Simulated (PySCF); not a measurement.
# Timings for C5H11Al: ωB97X-D and PBE0

C5H11Al (SMILES C=[CH][AlH][CH](C)C) has 17 atoms, and is taken here as neutral and with spin multiplicity 1. An NMR calculation at the PBE0/pcSseg-1 level (164 basis functions) finished in 51 s in PySCF, on 1 thread of an Intel Xeon at 2.5 GHz.

Neighbour distances: Al–C 1.95 to 1.98 Å, C–C 1.34 to 1.53 Å, Al–H 1.60 Å, C–H 1.10 to 1.11 Å. NMR calculations, run with PySCF 2.14.0 (with in-house routines). Settings: pcSseg-1 (164 functions); density fitting. Each run used 1 thread of an Intel Xeon at 2.5 GHz.
- PBE0 (continuum solvent, water): 51 s; mean C shielding 111.6 ppm, mean H shielding 28.24 ppm, HOMO–LUMO gap 5.80 eV
- ωB97X-D: 66 s; mean C shielding 111.9 ppm, mean H shielding 28.39 ppm, HOMO–LUMO gap 9.26 eV

No cost ratio is given, since the runs differ in settings.

Times are wall-clock times, each measured once on a host shared with other jobs, which makes it rough. Results belong to these settings; their convergence is not shown here.
